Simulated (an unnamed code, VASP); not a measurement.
What r²SCAN cost for Li2ZrO3

The system is a crystal of composition Li2ZrO3. A relaxation of cell and atoms at the r²SCAN+rVV10 level (6 atoms, 12×12×4 k mesh) needed 50 s in the unnamed code, on 2 threads of an Arm Neoverse V2.

Starting cell: 6 atoms, space group P-3m1, edges of 3.234, 3.234 and 7.324 Å, angles of 90°, 90° and 120°, 11.06 Å³ per atom. Relaxation of cell and atoms, computed with the unnamed code. Settings: plane waves to 500 eV with PAW; a 12×12×4 k mesh; no spin polarisation. r²SCAN+rVV10 took 50 s on 2 threads of an Arm Neoverse V2. Result: relaxed volume 10.76 Å³/atom, gap 1.71 eV.

Starting cell: 6 atoms, space group P-3m1, edges of 3.161, 3.161 and 7.657 Å, angles of 90°, 90° and 120°, 11.04 Å³ per atom. Relaxation of cell and atoms, run with VASP 6.6.1. Settings: plane waves to 600 eV with PAW (Li_sv, O, Zr_sv); a 4×4×2 k mesh; no spin polarisation; PBE. Result: relaxed volume 12.26 Å³/atom, gap 0.89 eV.

A busy host probably lengthened the run of PBE.

The r²SCAN+rVV10 run was launched with:
    dft run input.yaml --threads 2 --pin off --max-ram 2211MiB --backend cpu --events-out ev --progress --plain --runs-dir out

Times are wall-clock times, each measured once on a shared host, where other jobs can slow it. The unnamed code was a development build of December 2026, and later builds may differ in speed. Gaps are read on the k mesh, which can miss the band edges. The results hold for the settings shown, and need not be converged.
